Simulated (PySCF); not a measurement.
# How long does PBE0 take for C7H7NO2?

C7H7NO2 (SMILES CC(=O)Oc1ccccn1) has 17 atoms, and is taken here as neutral and with spin multiplicity 1. An NMR calculation at the PBE0/pcSseg-1 level (205 basis functions) needed 32 s in PySCF, on 1 thread of an Intel Xeon Platinum 8375C (Ice Lake). Every run below took under a minute.

Neighbour distances: C–O 1.20 to 1.37 Å, C–N 1.32 to 1.33 Å, C–C 1.39 to 1.50 Å, C–H 1.09 to 1.10 Å. NMR calculations, run with PySCF 2.14.0 (with in-house routines). Settings: pcSseg-1 (205 functions); density fitting; continuum solvent, chloroform. Hardware for each run: 1 thread of an Intel Xeon Platinum 8375C (Ice Lake).

| Method | Mean C shielding (ppm) | Mean H shielding (ppm) | HOMO–LUMO gap (eV) | Wall time |
| --- | --- | --- | --- | --- |
| PBE0 | 54.6 | 25.68 | 6.55 | 32 s |
| WP04 | 41.8 | 26.13 | 5.52 | 33 s |
| ωB97X-D | 53.6 | 25.78 | 10.07 | 43 s |

Times are wall-clock times, each measured once on a shared host, where other jobs can slow it. The results hold for the settings shown, and need not be converged.
